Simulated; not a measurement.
The cost of calculations on GaPH3F3

GaPH3F3 has 8 atoms, and is taken here with a charge of +1 and with spin multiplicity 2. A run at the PBE0-D4/def2-TZVP level (196 basis functions) took 9.0 s, on 4 threads of an Arm Neoverse V2, building on an earlier run. Every run below took under ten seconds.

Neighbour distances: Ga–P 2.51 Å, P–F 1.58 Å, Ga–H 1.57 Å. Single points, run with an electronic-structure code. Settings: def2-TZVP (196 functions); unrestricted; no search from other starts; started from an earlier run. Each one ran with 4 threads of an Arm Neoverse V2.

Method     Energy (hartree)  Wall time
PBE-D4     −2566.65578       3.3 s
r²SCAN-D4  −2567.22577       8.0 s
PBE0-D4    −2566.70899       9.0 s

No ratio to PBE-D4 is drawn for r²SCAN-D4 or PBE0-D4, because of a start from an earlier run.

The PBE0-D4 run was launched with:
    dft run in.yaml --threads 4 --pin off --events-out ev --progress --plain --max-ram 3916MiB

Times are wall-clock times, each measured once on a shared host, where other jobs can slow it. The times of the program are those of a development build of December 2026. The results hold for the settings shown, and need not be converged.
